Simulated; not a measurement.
# The cost of calculations on BSiHCl2

BSiHCl2 (SMILES ClB=[SiH]Cl) has 5 atoms, and is taken here as neutral and with spin multiplicity 1. A run at the r²SCAN-D4/def2-SVP level (73 basis functions) took 1.3 s, on 2 threads of an Intel Xeon Platinum 8259CL (Cascade Lake). Every run below took under ten seconds.

Neighbour distances: Si–Cl 2.04 Å, B–Cl 1.67 Å, B–Si 1.84 Å, Si–H 1.46 Å. Single points, run with an electronic-structure code. Each run used 2 threads of an Intel Xeon Platinum 8259CL (Cascade Lake).

| Method | Basis | Energy (hartree) | HOMO–LUMO gap (eV) | Wall time | Notes |
| --- | --- | --- | --- | --- | --- |
| r²SCAN-D4 | def2-SVP (73 functions) | −1234.82160 | 1.36 | 1.3 s | no search from other starts |
| HF | STO-3G (33 functions) | −1219.65552 | – | 0.18 s |  |

No cost ratio is given, since the runs differ in settings.

The r²SCAN-D4/def2-SVP run was launched with `dft run input.yaml --threads 2 --pin off --max-ram 4350MiB --events-out events.jsonl --progress --plain --runs-dir runs`.

Each time is the wall time of a single run on a shared host, where other jobs can slow it. The program was a development build of December 2026, and later builds may differ in speed. Unless noted, its times include a search for a lower state from other starts. Results belong to these settings; their convergence is not shown here.
